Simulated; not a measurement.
# Timings for AlH2SClF2: HF and r²SCANh

AlH2SClF2 has 7 atoms, and is taken here as neutral and with spin multiplicity 1. A geometry optimisation at the r²SCANh-D4/def2-SVP level (92 basis functions) took 23 s, on 4 threads of an Intel Xeon 6975P-C (Granite Rapids). Every run below took under a minute.

Neighbour distances at the start: Al–S 2.24 Å, Al–F 1.65 Å, Cl–H 1.34 Å, S–H 1.35 Å. No bond of normal length joins AlHSF2 and HCl, which come within 2.60 Å. Geometry optimisation, run with an electronic-structure code. Settings: def2-SVP (92 functions). r²SCANh-D4 took 23 s on 4 threads of an Intel Xeon 6975P-C (Granite Rapids). Result: energy −1301.27233 hartree, dipole 4.91 D.

Neighbour distances at the start: Al–S 2.24 Å, Al–F 1.63 to 1.64 Å, Cl–H 1.33 Å, S–H 1.34 Å. No bond of normal length joins AlHSF2 and HCl, which come within 2.60 Å. Geometry optimisation, run with an electronic-structure code. Settings: def2-SVP (92 functions). HF took 25 s on 1 thread of an Arm Neoverse V1. Result: energy −1298.69660 hartree, dipole 3.59 D.

The r²SCANh-D4 run was launched with `dft run input.yaml --threads 4 --pin off --max-ram 5120MiB --backend cpu --events-out ev --progress --plain --runs-dir out`.

Each time is the wall time of a single run on a shared host, where other jobs can slow it. The times of the program are those of a development build of December 2026. Unless noted, its times include a search for a lower state from other starts. The results hold for the settings shown, and need not be converged.
